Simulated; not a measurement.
# Li2PtSb: results and run times by method

The system is a crystal of composition Li2PtSb. A relaxation of cell and atoms at the r²SCAN level (4 atoms, 12×12×12 k mesh) finished in 3.2 min, on 1 thread of an Arm Neoverse N1.

Starting cell: 4 atoms, space group F-43m, edges of 4.455 Å, angles of 60°, 15.63 Å³ per atom. Relaxations of cell and atoms, run with an electronic-structure code. Settings: a 12×12×12 k mesh; no spin polarisation.
- PBE (plane waves to 420 eV with PAW): 62 s on 1 thread of an Intel Xeon 6975P-C (Granite Rapids); relaxed volume 16.07 Å³/atom, no gap
- r²SCAN (plane waves to 500 eV with PAW): 3.2 min on 1 thread of an Arm Neoverse N1; relaxed volume 15.69 Å³/atom, no gap

No cost ratio is given, since the runs differ in hardware and settings.

The r²SCAN run was launched with `dft run input.yaml --threads 1 --pin off --max-ram 2560MiB --backend cpu --events-out ev --progress --plain --runs-dir out`.

Each time is the wall time of a single run on a host shared with other jobs, which makes it rough. The program was a development build of December 2026, and later builds may differ in speed. Results belong to these settings; their convergence is not shown here.
